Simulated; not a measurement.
# Timings for C2H5K: HF and r²SCAN

C2H5K has 8 atoms, and is taken here as neutral and with spin multiplicity 1. A run at the r²SCAN-D4/def2-SVP level (77 basis functions) finished in 2.5 s, on 2 threads of an Intel Xeon at 2.5 GHz (Skylake/Cascade Lake). Every run below took under ten seconds.

Neighbour distances: C–C 1.32 Å, K–H 1.79 Å, C–H 1.08 Å. No bond of normal length joins C2H4 and KH, which come within 3.30 Å. Single points, computed with an electronic-structure code. Each run used 2 threads of an Intel Xeon at 2.5 GHz (Skylake/Cascade Lake).

| Method | Basis | Energy (hartree) | Wall time | Notes |
| --- | --- | --- | --- | --- |
| r²SCAN-D4 | def2-SVP (77 functions) | −678.80632 | 2.5 s | no search from other starts |
| HF | STO-3G (28 functions) | −670.63009 | 0.43 s |  |

No ratio is drawn from the two times, since the runs differ in settings.

The r²SCAN-D4/def2-SVP run was launched with `dft run input.yaml --threads 2 --pin off --max-ram 4350MiB --events-out events.jsonl --progress --plain --runs-dir runs`.

Each time is the wall time of a single run on a host shared with other jobs, which makes it rough. The times of the program are those of a development build of December 2026. Unless noted, its times include a search for a lower state from other starts. The results hold for the settings shown, and need not be converged.
